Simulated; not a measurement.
# B32N32O: results and run times by method

The system is a supercell of composition B32N32O. A run at the HSE06 level (65 atoms, 1×1×1 shifted k mesh) needed 47 s, on 7 threads of an Arm Neoverse V2. Every run below took under a minute.

Starting cell: 65 atoms, edges of 7.212 Å, angles of 90°, 5.77 Å³ per atom. Relaxation of the atoms, computed with an electronic-structure code. Further output: populations. Settings: plane waves to 420 eV with PAW; a 1×1×1 shifted k mesh; no spin polarisation; symmetry off. PBEsol took 57 s on 7 threads of an Arm Neoverse V2. Result: gap 5.21 eV.

Cell: 65 atoms, edges of 7.212 Å, angles of 90°, 5.77 Å³ per atom. Its atoms' positions may differ from those above. Single point with forces, populations and analysis of states, computed with an electronic-structure code. Settings: plane waves to 420 eV with PAW; a 1×1×1 shifted k mesh; no spin polarisation; symmetry off. HSE06 took 47 s on 7 threads of an Arm Neoverse V2. Result: gap 6.98 eV, largest force 0.732 eV/Å.

The forces show that the atoms are well away from equilibrium.

The HSE06 run was launched with `dft run in.yaml --threads 7 --pin off --max-ram 13300MiB --runs-dir r --events-out ev --progress --plain`.

Times are wall-clock times, each measured once on a shared host, where other jobs can slow it. The program was a development build of December 2026, and later builds may differ in speed. Gaps lie between the cell's highest filled and lowest empty level on the k mesh. The 1×1×1 mesh is coarse, and a denser one would cost more. Results belong to these settings; their convergence is not shown here.
